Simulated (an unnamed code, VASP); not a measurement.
# What r²SCAN cost for LuAsBr6

The system is a crystal of composition LuAsBr6. A relaxation of cell and atoms at the r²SCAN+rVV10 level (8 atoms, 4×4×4 k mesh) finished in 1.8 min in the unnamed code, on 4 threads of an Arm Neoverse V1.

Starting cell: 8 atoms, space group R-3m, edges of 7.979 Å, angles of 112.3°, 42.94 Å³ per atom. Relaxation of cell and atoms, run with the unnamed code. Further output: fields on a grid. Settings: plane waves to 500 eV with PAW; a 4×4×4 k mesh; no spin polarisation. r²SCAN+rVV10 took 1.8 min on 4 threads of an Arm Neoverse V1. Result: relaxed volume 41.31 Å³/atom, gap 2.83 eV.

Another cell: 8 atoms, space group P-1, edges of 8.008, 8.077 and 7.931 Å, angles of 112.5°, 112° and 112.7°, 43.20 Å³ per atom. Single point with forces and stress, run with VASP 6.6.1. Settings: plane waves to 600 eV with PAW (As, Br, Lu); a 4×4×4 k mesh; no spin polarisation; PBEsol. Result: gap 2.71 eV, pressure 0.1 GPa, largest force 0.027 eV/Å.

The r²SCAN+rVV10 run was launched with `dft run input.yaml --threads 4 --pin off --max-ram 4608MiB --backend cpu --events-out ev --progress --plain --runs-dir out`.

Each time is the wall time of a single run on a host shared with other jobs, which makes it rough. The times of the unnamed code are those of a development build of December 2026. Gaps are read on the k mesh, which can miss the band edges. Results belong to these settings; their convergence is not shown here.
